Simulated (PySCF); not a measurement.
# C5H8BrF3 at 2 levels of theory: results, times and hardware

C5H8BrF3 (SMILES CC(Br)C(C)C(F)(F)F) has 17 atoms, and is taken here as neutral and with spin multiplicity 1. An NMR calculation at the CAM-B3LYP/pcSseg-1 level (217 basis functions) finished in 56 s in PySCF, on 1 thread of an AMD EPYC 7B13 (Zen 3).

Neighbour distances: C–Br 1.97 Å, C–F 1.34 Å, C–C 1.52 to 1.53 Å, C–H 1.09 to 1.10 Å. NMR calculations, computed with PySCF 2.14.0 (with in-house routines). Settings: pcSseg-1 (217 functions); density fitting. Each one ran with 1 thread of an AMD EPYC 7B13 (Zen 3).
- revPBE (continuum solvent, water): 27 s; mean C shielding 121.1 ppm, mean H shielding 29.55 ppm, HOMO–LUMO gap 5.55 eV
- CAM-B3LYP (continuum solvent, chloroform): 56 s; mean C shielding 124.6 ppm, mean H shielding 29.62 ppm, HOMO–LUMO gap 10.35 eV

No cost ratio is given, since the runs differ in settings.

Each time is the wall time of a single run on a shared host, where other jobs can slow it. The results hold for the settings shown, and need not be converged.
